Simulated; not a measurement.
Ba8ZrSn7O24: results and run times by method

The system is a periodic cell of composition Ba8ZrSn7O24. A run at the HSE06 level (40 atoms, 1×1×1 shifted k mesh) took 46 s, on one NVIDIA H100 GPU and 2 threads of an AMD EPYC 7R13 (Zen 3). Every run below took under a minute.

Cell: 40 atoms, edges of 8.257 Å, angles of 90°, 14.08 Å³ per atom. Single point with forces, populations and analysis of states, computed with an electronic-structure code. Settings: plane waves to 420 eV with PAW; a 1×1×1 shifted k mesh; no spin polarisation; symmetry off. HSE06 took 46 s on one NVIDIA H100 GPU and 2 threads of an AMD EPYC 7R13 (Zen 3). Result: gap 4.75 eV, largest force 0.166 eV/Å.

Starting cell: 40 atoms, space group P1, edges of 8.258 Å, angles of 90°, 14.08 Å³ per atom. Relaxation of the atoms and part of the cell, run with an electronic-structure code. Further output: populations. Settings: plane waves to 420 eV with PAW; a 1×1×1 shifted k mesh; no spin polarisation; symmetry off. PBEsol took 40 s on one NVIDIA H100 GPU and 2 threads of an AMD EPYC 7R13 (Zen 3). Result: relaxed volume 14.08 Å³/atom, gap 3.01 eV.

The HSE06 run was launched with:
    dft run in.yaml --threads 2 --pin off --max-ram 30400MiB --runs-dir r --events-out ev --progress --plain --backend cuda --devices 0, --max-vram 18GiB

Each time is the wall time of a single run on a shared host, where other jobs can slow it. Other jobs may have used the GPU too. The times of the program are those of a development build of December 2026. Gaps are read on the k mesh, which can miss the band edges. The 1×1×1 mesh is coarse, and a denser one would cost more. Results belong to these settings; their convergence is not shown here.
